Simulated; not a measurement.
# CH3GeSe at 3 levels of theory: results, times and hardware

CH3GeSe (SMILES C[Se]#[Ge+]) has 6 atoms, and is taken here with a charge of +1 and with spin multiplicity 1. A run at the CCSD(T)/def2-TZVP level (145 basis functions) needed 26 s, on 2 threads of an Arm Neoverse V2.

Neighbour distances: Ge–Se 2.26 Å, C–Se 2.00 Å, C–H 1.10 to 1.12 Å. Single points, run with an electronic-structure code. Each one ran with 2 threads of an Arm Neoverse V2.
- PBE0 (def2-TZVPD, 175 functions; also forces): 4.8 s; energy −4517.62206 hartree, HOMO–LUMO gap 4.71 eV
- CCSD(T) (def2-TZVP, 145 functions; 19 frozen orbitals): 26 s; energy −4515.28390 hartree, correlation energy −0.69318 hartree

No cost ratio is given, since the runs differ in settings.

Another geometry was used too. Neighbour distances: Ge–Se 2.26 Å, C–Se 2.01 Å, C–H 1.09 to 1.10 Å. Single point, computed with an electronic-structure code. Settings: def2-SVP (93 functions); no search from other starts. r²SCAN-D4 took 1.4 s on 2 threads of an Arm Neoverse V2. Result: energy −4517.57519 hartree.

The CCSD(T)/def2-TZVP run was launched with `dft run input.yaml --threads 2 --pin off --max-ram 4350MiB --events-out events.jsonl --progress --plain --runs-dir runs`.

Times are wall-clock times, each measured once on a host shared with other jobs, which makes it rough. The times of the program are those of a development build of December 2026. Unless noted, its times include a search for a lower state from other starts. The results hold for the settings shown, and need not be converged.
